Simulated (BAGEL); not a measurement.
# Timings for C3H3NO: HF, B3LYP and more

C3H3NO (SMILES O=C1CC=N1) has 8 atoms, and is taken here as neutral and with spin multiplicity 1. A run at the B3LYP/def2-SVP level (85 basis functions) needed 8.4 s in BAGEL, on 1 thread of an Arm Neoverse V1. Every run below took under ten seconds.

Neighbour distances: C–O 1.18 Å, C–N 1.29 to 1.45 Å, C–C 1.50 to 1.55 Å, C–H 1.08 to 1.09 Å. Single points, computed with BAGEL 1.2.2. Settings: def2-SVP (85 functions); density fitting with qzvpp-jkfit. Hardware for each run: 1 thread of an Arm Neoverse V1.

| Method | Energy (hartree) | HOMO–LUMO gap (eV) | Dipole (D) | Wall time |
| --- | --- | --- | --- | --- |
| HF | −244.41600 | 13.87 | 4.90 | 1.4 s |
| B3LYP | −245.85291 | 5.20 | 4.02 | 8.4 s |
| PBE0 | −245.57839 | 5.67 | 4.11 | 8.4 s |

No ratio to HF is drawn for B3LYP or PBE0, because of a very short run.

The B3LYP run was launched with `BAGEL_NUM_THREADS=1 BAGEL dft.json > dft.out`.

Each time is the wall time of a single run on a shared host, where other jobs can slow it. Results belong to these settings; their convergence is not shown here.
